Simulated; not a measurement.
# How long does CCSD(T) take for CH5SSe?

CH5SSe (SMILES C[SH+][SeH]) has 8 atoms, and is taken here with a charge of +1 and with spin multiplicity 1. A run at the CCSD(T)/def2-TZVP level (146 basis functions) finished in 27 s, on 2 threads of an Arm Neoverse V1. Every run below took under a minute.

Neighbour distances include: Se–S 2.23 Å, C–S 1.81 Å, Se–H 1.48 Å, S–H 1.36 Å. Single points, run with an electronic-structure code. Each one ran with 2 threads of an Arm Neoverse V1.
- PBE0 (def2-TZVPD, 185 functions; also forces): 6.3 s; energy −2840.12899 hartree, HOMO–LUMO gap 5.39 eV
- CCSD(T) (def2-TZVP, 146 functions; 15 frozen orbitals): 27 s; energy −2838.58575 hartree, correlation energy −0.67379 hartree

No ratio is drawn from the two times, since the runs differ in settings.

Another geometry was used too. Neighbour distances include: Se–S 2.24 Å, C–S 1.82 Å, Se–H 1.46 Å, S–H 1.36 Å. Single point, computed with an electronic-structure code. Settings: def2-SVP (89 functions); no search from other starts. r²SCAN-D4 took 1.4 s on 2 threads of an Arm Neoverse V1. Result: energy −2840.05598 hartree.

The CCSD(T)/def2-TZVP run was launched with `dft run input.yaml --threads 2 --pin off --max-ram 4350MiB --events-out events.jsonl --progress --plain --runs-dir runs`.

Times are wall-clock times, each measured once on a shared host, where other jobs can slow it. The times of the program are those of a development build of December 2026. Unless noted, its times include a search for a lower state from other starts. Results belong to these settings; their convergence is not shown here.
